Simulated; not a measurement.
# GeSiNHF2 at 4 levels of theory: results, times and hardware

GeSiNHF2 has 6 atoms, and is taken here as neutral and with spin multiplicity 1. A run at the CCSD(T)/def2-SVP level (97 basis functions) finished in 9.0 s, on 1 thread of an Intel Xeon 6975P-C (Granite Rapids).

Neighbour distances include: Ge–F 1.77 Å, Ge–N 1.87 Å, Si–F 1.65 Å, Si–N 1.73 Å. Single points, run with an electronic-structure code. Each one ran with 1 thread of an Intel Xeon 6975P-C (Granite Rapids).
- PBE0 (def2-TZVPD, 223 functions; also forces): 9.0 s; energy −2621.14741 hartree, HOMO–LUMO gap 4.75 eV, dipole 0.52 D
- MP2 (def2-TZVPP, 197 functions; 17 frozen orbitals): 6.3 s; energy −2619.49075 hartree, correlation energy −1.03146 hartree
- CCSD(T) (def2-SVP, 97 functions; 17 frozen orbitals): 9.0 s; energy −2618.61994 hartree, correlation energy −0.85935 hartree

No ratio to PBE0/def2-TZVPD is drawn for MP2/def2-TZVPP or CCSD(T)/def2-SVP, since the runs differ in settings.

Another geometry was used too. Neighbour distances include: Ge–F 1.84 Å, Ge–N 1.84 Å, Si–F 1.65 Å, Si–N 1.71 Å. Single point, computed with an electronic-structure code. Settings: def2-SVP (97 functions); no search from other starts. r²SCAN-D4 took 1.5 s on 1 thread of an Intel Xeon 6975P-C (Granite Rapids). Result: energy −2620.94045 hartree, HOMO–LUMO gap 3.45 eV.

The CCSD(T)/def2-SVP run was launched with `dft run input.yaml --threads 1 --pin off --max-ram 2610MiB --events-out events.jsonl --progress --plain --runs-dir runs`.

Times are wall-clock times, each measured once on a host shared with other jobs, which makes it rough. The program was a development build of December 2026, and later builds may differ in speed. Unless noted, its times include a search for a lower state from other starts. Results belong to these settings; their convergence is not shown here.
